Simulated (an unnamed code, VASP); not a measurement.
# How long does HSE06 take for N?

The system is a crystal of composition N. A run at the HSE06 level (4 atoms, 4×4×4 k mesh) took 8.7 min in the unnamed code, on 2 threads of an Arm Neoverse V2.

Starting cell: 4 atoms, space group P2_13, edges of 5.649 Å, angles of 90°, 45.07 Å³ per atom. Relaxations of cell and atoms, computed with VASP 6.6.1. Settings: plane waves to 600 eV with PAW (N).

| Method | k mesh | Relaxed volume (Å³/atom) | Gap (eV) | Net moment (μB) | Hardware | Notes |
| --- | --- | --- | --- | --- | --- | --- |
| PBE | 8×8×8 | 7.68 | none | – | 1 MPI rank, Intel Xeon 6975P-C (Granite Rapids) | no spin polarisation |
| r²SCAN | 4×4×4 | 39.10 | 4.34 | 12.00 | 1 MPI rank, AMD EPYC (Zen 5) | spin-polarised; also populations |

Another cell: 4 atoms, space group Fm-3m, edges of 5.893 Å, angles of 90°, 51.17 Å³ per atom. Single point with forces, stress, bands on a path, DOS and populations, computed with the unnamed code. Settings: plane waves to 420 eV with PAW; a 4×4×4 k mesh; spin-polarised. HSE06 took 8.7 min on 2 threads of an Arm Neoverse V2. Result: gap 5.96 eV, pressure 0.0 GPa, net moment 12.00 μB.

The HSE06 run was launched with `dft run input.yaml --threads 2 --pin off --max-ram 5120MiB --backend cpu --events-out ev --progress --plain --runs-dir out`.

Times are wall-clock times, each measured once on a host shared with other jobs, which makes it rough. The unnamed code was a development build of December 2026, and later builds may differ in speed. With spin, its times can include a search for a lower state. Gaps are read on the k mesh, which can miss the band edges. Some runs may not have reached the lowest state. The results hold for the settings shown, and need not be converged.
